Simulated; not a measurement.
# Timings for C2H5O2: HF and r²SCAN

C2H5O2 (SMILES OC=C[OH2+]) has 9 atoms, and is taken here with a charge of +1 and with spin multiplicity 1. A run at the r²SCAN-D4/def2-SVP level (81 basis functions) needed 1.2 s, on 2 threads of an Arm Neoverse V1. Every run below took under ten seconds.

Neighbour distances: C–O 1.34 to 1.45 Å, C–C 1.33 Å, O–H 0.97 to 0.99 Å, C–H 1.07 to 1.08 Å. Single points, run with an electronic-structure code. Hardware for each run: 2 threads of an Arm Neoverse V1.

| Method | Basis | Energy (hartree) | Wall time | Notes |
| --- | --- | --- | --- | --- |
| r²SCAN-D4 | def2-SVP (81 functions) | −229.03269 | 1.2 s | no search from other starts |
| HF | STO-3G (25 functions) | −225.13638 | 0.10 s |  |

No cost ratio is given, since the runs differ in settings.

The r²SCAN-D4/def2-SVP run was launched with `dft run input.yaml --threads 2 --pin off --max-ram 4350MiB --events-out events.jsonl --progress --plain --runs-dir runs`.

Times are wall-clock times, each measured once on a shared host, where other jobs can slow it. The program was a development build of December 2026, and later builds may differ in speed. Unless noted, its times include a search for a lower state from other starts. The results hold for the settings shown, and need not be converged.
